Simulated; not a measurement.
GaCl3: results and run times by method

GaCl3 has 4 atoms, and is taken here as neutral and with spin multiplicity 3, which need not be its ground state. A run at the RPA@PBE/def2-TZVP level (159 basis functions) finished in 3.6 s, on 4 threads of an Arm Neoverse V1, building on an earlier run.

Neighbour distances: Ga–Cl 2.17 to 2.36 Å. Single points, computed with an electronic-structure code. Settings: def2-TZVP (159 functions); unrestricted; no search from other starts; started from an earlier run. Each one ran with 4 threads of an Arm Neoverse V1.

Method     Energy (hartree)  Correlation energy (hartree)  Wall time  Notes
LDA        −3298.06146       –                             1.1 s
PBE-D4     −3304.69907       –                             2.3 s
r²SCAN-D4  −3305.44747       –                             6.5 s
BHLYP-D4   −3305.52060       –                             4.7 s
PBE0-D4    −3304.83963       –                             4.2 s
ωB97M-V    −3305.36608       –                             14 s
B2PLYP     −3304.78186       –                             5.5 s      24 frozen orbitals
MP2        −3302.58806       −0.74810                      3.5 s      24 frozen orbitals
RPA@PBE    −3302.99557       −1.23058                      3.6 s      24 frozen orbitals

No ratio to PBE-D4 is drawn for the higher levels, because of a start from an earlier run.

The RPA@PBE run was launched with:
    dft run in.yaml --threads 4 --pin off --events-out ev --progress --plain --max-ram 3916MiB

Each time is the wall time of a single run on a host shared with other jobs, which makes it rough. The program was a development build of December 2026, and later builds may differ in speed. Results belong to these settings; their convergence is not shown here.
